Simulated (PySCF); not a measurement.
# C7H11BrO: results and run times by method

C7H11BrO (SMILES COC1=CCCCC1Br) has 20 atoms, and is taken here as neutral and with spin multiplicity 1. A run at the PBE0/def2-SVP level (199 basis functions) finished in 21 s in PySCF, on 1 thread of an Arm Neoverse V1.

Neighbour distances: C–Br 1.97 Å, C–O 1.36 to 1.40 Å, C–C 1.33 to 1.53 Å, C–H 1.08 to 1.10 Å. NMR calculation, computed with PySCF 2.14.0 (with in-house routines). Settings: pcSseg-1 (232 functions); density fitting; continuum solvent, dimethylsulfoxide. WP04 took 55 s on 1 thread of an Arm Neoverse V1. Result: mean C shielding 104.3 ppm, mean H shielding 28.98 ppm, HOMO–LUMO gap 5.19 eV.

The geometry is the same as above. Single point, run with PySCF 2.14.0 (with in-house routines). Settings: def2-SVP (199 functions); density fitting; continuum solvent, dimethylsulfoxide. PBE0 took 21 s on 1 thread of an Arm Neoverse V1. Result: energy −2921.46718 hartree, HOMO–LUMO gap 6.31 eV, dipole 3.86 D.

Times are wall-clock times, each measured once on a host shared with other jobs, which makes it rough. Results belong to these settings; their convergence is not shown here.
